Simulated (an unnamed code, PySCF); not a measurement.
# What PBE and CCSD(T) cost for C4H11AlO3

C4H11AlO3 has 19 atoms, and is taken here as neutral and with spin multiplicity 1.

Neighbour distances: Al–O 1.68 to 1.71 Å, C–C 1.42 to 1.49 Å, O–H 0.96 Å, C–H 1.09 to 1.32 Å. No bond of normal length joins AlH2O3 and C4H9, which come within 1.32 Å. The geometry comes from a search for a transition state. Single points, run with PySCF 2.14.0. Settings: density fitting. Each one ran with 4 threads of an Intel Xeon Platinum 8488C (Sapphire Rapids).

| Method | Basis | Energy (hartree) | Correlation energy (hartree) | HOMO–LUMO gap (eV) | Dipole (D) | Wall time | Notes |
| --- | --- | --- | --- | --- | --- | --- | --- |
| PBE-D4 | def2-TZVPP (413 functions) | −626.82837 | – | 3.67 | 1.40 | 40 s |  |
| SVWN5 | def2-TZVPP (413 functions) | −623.27907 | – | 3.65 | 1.38 | 31 s |  |
| r²SCAN-D4 | def2-TZVPP (413 functions) | −627.18357 | – | 4.12 | 1.51 | 74 s |  |
| B3LYP-D4 | def2-TZVPP (413 functions) | −627.46645 | – | 5.48 | 1.58 | 33 s |  |
| PBE0-D4 | def2-TZVPP (413 functions) | −626.86444 | – | 5.93 | 1.59 | 35 s |  |
| ωB97M-V | def2-TZVPP (413 functions) | −627.23664 | – | 10.29 | 1.67 | 2.3 min |  |
| PBE-QIDH | def2-TZVPP (413 functions) | −626.71399 | – | – | – | 29 s | 12 frozen orbitals |
| MP2 | def2-TZVPP (413 functions) | −626.13554 | −1.52043 | – | – | 9.9 s | 12 frozen orbitals |
| CCSD(T) | def2-SVP (171 functions) | −625.37909 | −1.31274 | – | – | 5.4 min | 12 frozen orbitals |

With matching settings and hardware, ωB97M-V/def2-TZVPP took about 3.4 times as long as PBE-D4/def2-TZVPP, PBE-QIDH/def2-TZVPP about 0.74 times and MP2/def2-TZVPP about 0.25 times. A ratio under one can come from fewer iterations or a quieter host. No ratio to PBE-D4/def2-TZVPP is drawn for CCSD(T)/def2-SVP, since the runs differ in settings.

Neighbour distances: Al–O 1.68 to 1.71 Å, C–C 1.42 to 1.49 Å, O–H 0.96 Å, C–H 1.09 to 1.32 Å. No bond of normal length joins AlH2O3 and C4H9, which come within 1.32 Å. The geometry comes from a search for a transition state. Single points, computed with the unnamed code. Each one ran with 8 threads of an AMD EPYC 9R45 (Zen 5).

| Method | Basis | Energy (hartree) | Dipole (D) | Notes |
| --- | --- | --- | --- | --- |
| PBE-D4 | def2-TZVPP | −626.82818 | 1.40 | also forces |
| r²SCAN-D4 | def2-TZVPP | −627.18341 | 1.51 | also forces |
| B3LYP-D4 | def2-TZVPP | −627.46632 | 1.58 | also forces |
| PBE-QIDH | def2-TZVPP | −626.71414 | – |  |
| MP2 | def2-TZVPP | −626.13603 | – |  |
| CCSD(T) | def2-TZVP (308 functions) | −626.20427 | – |  |

The CCSD(T)/def2-TZVP run was launched with `dft run input.yaml --threads 8 --pin off --max-ram 18432MiB --backend cpu --events-out ev --progress --plain --runs-dir out`.

Each time is the wall time of a single run on a host shared with other jobs, which makes it rough. Results belong to these settings; their convergence is not shown here.
